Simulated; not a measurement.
# The cost of calculations on C2H6F2Ge

C2H6F2Ge (SMILES FC[CH](F)[GeH3]) has 11 atoms, and is taken here as neutral and with spin multiplicity 1. A run at the CCSD(T)/def2-TZVPP level (256 basis functions) needed 5.4 min, on 4 threads of an Arm Neoverse V2. Every run below took under ten minutes.

Neighbour distances include: Ge–C 1.99 Å, C–F 1.38 to 1.39 Å, C–C 1.50 Å, Ge–H 1.53 to 1.54 Å. Single points, run with an electronic-structure code. Hardware for each run: 4 threads of an Arm Neoverse V2.

| Method | Basis | Energy (hartree) | Correlation energy (hartree) | HOMO–LUMO gap (eV) | Dipole (D) | Wall time | Notes |
| --- | --- | --- | --- | --- | --- | --- | --- |
| PBE-D4 | def2-TZVPP (256 functions) | −2355.99419 | – | 6.91 | 2.21 | 2.6 s | also forces |
| r²SCAN-D4 | def2-TZVPP (256 functions) | −2356.46557 | – | 7.65 | 2.34 | 5.5 s | also forces |
| B3LYP-D4 | def2-TZVPP (256 functions) | −2356.66906 | – | 8.67 | 2.45 | 5.5 s | also forces |
| PBE0-D4 | def2-TZVPP (256 functions) | −2356.06007 | – | 9.17 | – | 3.5 s |  |
| ωB97X-V | def2-TZVPP (256 functions) | −2356.32739 | – | 13.47 | – | 9.0 s |  |
| B2PLYP | def2-TZVPP (256 functions) | −2356.05285 | – | – | – | 7.0 s | 13 frozen orbitals |
| MP2 | def2-QZVPP (497 functions) | −2355.05468 | −1.43597 | – | – | 29 s | 13 frozen orbitals |
| CCSD(T) | def2-TZVPP (256 functions) | −2354.73531 | −1.17110 | – | – | 5.4 min | 13 frozen orbitals |

On like hardware and at like settings, r²SCAN-D4/def2-TZVPP took about 2.1 times as long as PBE-D4/def2-TZVPP, and B3LYP-D4/def2-TZVPP about 2.1 times. No ratio to PBE-D4/def2-TZVPP is drawn for the other higher levels, since the runs differ in settings.

The CCSD(T)/def2-TZVPP run was launched with `dft run in.yaml --threads 4 --pin off --events-out ev --progress --plain --max-ram 10444MiB`.

Times are wall-clock times, each measured once on a host shared with other jobs, which makes it rough. The times of the program are those of a development build of December 2026. Unless noted, its times include a search for a lower state from other starts. Results belong to these settings; their convergence is not shown here.
